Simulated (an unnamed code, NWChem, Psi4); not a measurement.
Timings for CdNH2F: PBE, CCSD(T) and more

CdNH2F (SMILES [NH2][Cd][F]) has 5 atoms, and is taken here as neutral and with spin multiplicity 1. A run at the CCSD(T)/def2-QZVPP level (262 basis functions) finished in 15 s in the unnamed code, on one NVIDIA H100 GPU and 2 threads of an AMD EPYC 7R13 (Zen 3).

Neighbour distances: Cd–F 1.94 Å, Cd–N 2.00 Å, N–H 1.01 Å. Single points, run with the unnamed code. Settings: core potential.

Method     Basis                       Energy (hartree)  Correlation energy (hartree)  HOMO–LUMO gap (eV)  Dipole (D)  Wall time  Hardware                                            Notes
PBE-D4     def2-TZVPP (146 functions)  −323.49738        –                             3.90                2.86        1.3 s      2 threads, AMD EPYC 7R13 (Zen 3)                    also forces
r²SCAN-D4  def2-TZVPP (146 functions)  −323.63674        –                             4.44                2.91        2.3 s      2 threads, AMD EPYC 7R13 (Zen 3)                    also forces
B3LYP-D4   def2-TZVPP (146 functions)  −323.71289        –                             5.56                2.94        1.8 s      2 threads, AMD EPYC 7R13 (Zen 3)                    also forces
PBE0-D4    def2-TZVPP (146 functions)  −323.48292        –                             6.12                –           1.3 s      2 threads, AMD EPYC 7R13 (Zen 3)
ωB97M-V    def2-TZVPP (146 functions)  −323.53798        –                             10.10               2.83        4.9 s      2 threads, AMD EPYC 7R13 (Zen 3)                    also forces
B2PLYP     def2-TZVPP (146 functions)  −323.47330        –                             –                   –           2.6 s      2 threads, AMD EPYC 7R13 (Zen 3)                    2 frozen orbitals
CCSD(T)    def2-TZVPP (146 functions)  −323.19183        −1.20040                      –                   –           6.5 s      1 × NVIDIA H100 + 2 threads, AMD EPYC 7R13 (Zen 3)  2 frozen orbitals
CCSD(T)    def2-QZVPP (262 functions)  −323.32977        −1.32582                      –                   –           15 s       1 × NVIDIA H100 + 2 threads, AMD EPYC 7R13 (Zen 3)  2 frozen orbitals

On like hardware and at like settings, r²SCAN-D4/def2-TZVPP took about 1.8 times as long as PBE-D4/def2-TZVPP, and ωB97M-V/def2-TZVPP about 3.9 times. No ratio to PBE-D4/def2-TZVPP is drawn for some of the others, since the runs differ in hardware or settings.

Neighbour distances: Cd–F 1.94 Å, Cd–N 2.00 Å, N–H 1.01 Å. Single points, computed with Psi4 1.11.

Method  Basis                      Energy (hartree)  Correlation energy (hartree)  HOMO–LUMO gap (eV)  Dipole (D)  Hardware                                             Notes
PBE     def2-TZVP (114 functions)  −323.49094        –                             3.88                2.89        1 thread, AMD EPYC 7R43 (Zen 3)                      core potential; also forces
HF      def2-TZVP (114 functions)  −321.98716        –                             11.97               2.93        1 thread, Intel Xeon Platinum 8259CL (Cascade Lake)  core potential
B3LYP   STO-3G (39 functions)      −5567.16655       –                             7.01                1.25        1 thread, AMD EPYC 9R45 (Zen 5)                      also forces
MP2     def2-TZVP (114 functions)  −322.97072        −0.98355                      –                   –           1 thread, Intel Xeon Platinum 8259CL (Cascade Lake)  2 frozen orbitals; core potential
CCSD    LANL2DZ (42 functions)     −201.96177        −0.33613                      –                   –           1 thread, Intel Xeon Platinum 8175M (Skylake)        no frozen orbitals; unrestricted; core potential; Cartesian functions

No ratio to PBE/def2-TZVP is drawn for B3LYP/STO-3G, MP2/def2-TZVP or CCSD/LANL2DZ, since the runs differ in hardware and settings.

The geometry is the same as just above. Single points, computed with NWChem 7.3.0.

Method  Basis                    Energy (hartree)  Correlation energy (hartree)  HOMO–LUMO gap (eV)  Dipole (D)  Hardware                                               Notes
PBE     def2-SVP (69 functions)  −323.24947        –                             3.76                2.72        1 thread, Intel Xeon Platinum 8375C (Ice Lake)         core potential; also forces
HF      def2-SVP (69 functions)  −321.75198        –                             12.09               2.91        1 thread, Intel Xeon Platinum 8375C (Ice Lake)         core potential; also forces
PBE0    def2-SVP (69 functions)  −323.23918        –                             6.03                2.82        1 thread, Intel Xeon Platinum 8375C (Ice Lake)         core potential; also forces
MP2     3-21G (58 functions)     −5594.38047       −0.34552                      –                   –           1 thread, Intel Xeon Platinum 8488C (Sapphire Rapids)  16 frozen orbitals

On like hardware and at like settings, PBE0/def2-SVP took about as long as PBE/def2-SVP. No ratio to PBE/def2-SVP is drawn for MP2/3-21G, since the runs differ in hardware and settings.

The CCSD(T)/def2-QZVPP run was launched with:
    dft run in.yaml --threads 2 --pin off --events-out ev --progress --plain --max-ram 32768MiB --backend cuda --devices 0, --max-vram 18GiB

Times are wall-clock times, each measured once on a host shared with other jobs, which makes it rough. Other jobs may have used the GPU too. The unnamed code was a development build of December 2026, and later builds may differ in speed. Unless noted, its times include a search for a lower state from other starts. Results belong to these settings; their convergence is not shown here.
